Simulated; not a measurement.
# Timings for C4H4Be: HF and r²SCAN

C4H4Be has 9 atoms, and is taken here as neutral and with spin multiplicity 1. A run at the r²SCAN-D4/def2-SVP level (85 basis functions) took 2.3 s, on 1 thread of an Arm Neoverse V1. Every run below took under ten seconds.

Neighbour distances: C–C 1.20 to 1.36 Å, Be–C 2.08 Å, C–H 1.05 Å, Be–H 1.30 Å. Single points, computed with an electronic-structure code. Each one ran with 1 thread of an Arm Neoverse V1.

| Method | Basis | Energy (hartree) | Wall time | Notes |
| --- | --- | --- | --- | --- |
| r²SCAN-D4 | def2-SVP (85 functions) | −169.15159 | 2.3 s | no search from other starts |
| HF | STO-3G (29 functions) | −166.16395 | 0.16 s |  |

No cost ratio is given, since the runs differ in settings.

The r²SCAN-D4/def2-SVP run was launched with `dft run input.yaml --threads 1 --pin off --max-ram 2610MiB --events-out events.jsonl --progress --plain --runs-dir runs`.

Each time is the wall time of a single run on a shared host, where other jobs can slow it. The times of the program are those of a development build of December 2026. Unless noted, its times include a search for a lower state from other starts. The results hold for the settings shown, and need not be converged.
